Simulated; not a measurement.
# How long does RPA@PBE take for Pd4?

Pd4 has 4 atoms, and is taken here with a charge of +1 and with spin multiplicity 2. A run at the RPA@PBE/def2-TZVP level (160 basis functions) needed 24 s, on 2 threads of an Intel Xeon Platinum 8259CL (Cascade Lake), building on an earlier run. Every run below took under five minutes.

Neighbour distances: Pd–Pd 2.60 Å. Single points, run with an electronic-structure code. Settings: def2-TZVP (160 functions); unrestricted; no search from other starts; core potential; started from an earlier run. Each run used 2 threads of an Intel Xeon Platinum 8259CL (Cascade Lake).

| Method | Energy (hartree) | Correlation energy (hartree) | Wall time | Notes |
| --- | --- | --- | --- | --- |
| LDA | −510.57309 | – | 12 s |  |
| PBE-D4 | −511.54001 | – | 11 s |  |
| B97M-V | −511.39043 | – | 39 s |  |
| r²SCAN-D4 | −511.61695 | – | 22 s |  |
| B3LYP-D4 | −511.60353 | – | 48 s |  |
| HSE06-D4 | −511.37134 | – | 47 s |  |
| LC-ωPBE | −511.42805 | – | 65 s |  |
| B2PLYP | −510.80809 | – | 2.4 min | no frozen orbitals |
| MP2 | −509.83434 | −1.85570 | 60 s | no frozen orbitals |
| RPA@PBE | −510.40988 | −2.65069 | 24 s | no frozen orbitals |

No ratio to PBE-D4 is drawn for the higher levels, because of a start from an earlier run. ⟨S²⟩ of the unrestricted determinant reaches 1.82, against 0.75 for a pure spin state.

The RPA@PBE run was launched with `dft run in.yaml --threads 2 --pin off --events-out ev --progress --plain --max-ram 4352MiB`.

Each time is the wall time of a single run on a host shared with other jobs, which makes it rough. The program was a development build of December 2026, and later builds may differ in speed. Results belong to these settings; their convergence is not shown here.
